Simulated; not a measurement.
# Timings for CH3BOZn: LDA, CCSD(T) and more

CH3BOZn has 7 atoms, and is taken here as neutral and with spin multiplicity 1. A run at the CCSD(T)/def2-TZVPP level (199 basis functions) needed 91 s, on 2 threads of an Arm Neoverse V2. Every run below took under five minutes.

Neighbour distances include: C–O 1.50 Å, B–O 1.33 Å, B–C 1.51 Å, C–H 1.09 Å. No bond of normal length joins CH3BO and Zn, which come within 3.29 Å. Single points, computed with an electronic-structure code. Hardware for each run: 2 threads of an Arm Neoverse V2.

| Method | Basis | Energy (hartree) | Correlation energy (hartree) | HOMO–LUMO gap (eV) | Dipole (D) | Wall time | Notes |
| --- | --- | --- | --- | --- | --- | --- | --- |
| LDA | def2-TZVPP (199 functions) | −1915.32497 | – | 4.03 | – | 1.4 s |  |
| revPBE-D4 | def2-TZVPP (199 functions) | −1919.27233 | – | 4.04 | – | 2.5 s |  |
| B97M-V | def2-TZVPP (199 functions) | −1919.04899 | – | 4.19 | – | 12 s |  |
| r²SCAN-D4 | def2-TZVPP (199 functions) | −1919.31523 | – | 4.51 | 1.20 | 5.5 s | also forces |
| HSE06-D4 | def2-TZVPP (199 functions) | −1918.99161 | – | 4.79 | – | 3.8 s |  |
| PBE0-D4 | def2-TZVPP (199 functions) | −1919.00089 | – | 5.56 | – | 3.4 s |  |
| r²SCANh-D4 | def2-TZVPP (199 functions) | −1919.29188 | – | 5.07 | – | 6.0 s |  |
| B2PLYP | def2-TZVPP (199 functions) | −1919.02505 | – | – | – | 6.5 s | 12 frozen orbitals |
| MP2 | cc-pVTZ-DK (200 functions) | −1935.03718 | −1.50443 | – | – | 16 s | no frozen orbitals; also forces |
| RPA@PBE | def2-TZVPP (199 functions) | −1918.36327 | −1.43064 | – | – | 6.5 s | 12 frozen orbitals |
| CCSD(T) | def2-TZVPP (199 functions) | −1918.00300 | −1.00642 | – | – | 91 s | 12 frozen orbitals |

With matching settings and hardware, B2PLYP/def2-TZVPP took about 4.5 times as long as LDA/def2-TZVPP, RPA@PBE/def2-TZVPP about 4.5 times and CCSD(T)/def2-TZVPP about 62 times. No ratio to LDA/def2-TZVPP is drawn for r²SCAN-D4/def2-TZVPP or MP2/cc-pVTZ-DK, since the runs differ in settings.

The CCSD(T)/def2-TZVPP run was launched with `dft run in.yaml --threads 2 --pin off --events-out ev --progress --plain --max-ram 4352MiB`.

Each time is the wall time of a single run on a host shared with other jobs, which makes it rough. The program was a development build of December 2026, and later builds may differ in speed. Unless noted, its times include a search for a lower state from other starts. The results hold for the settings shown, and need not be converged.
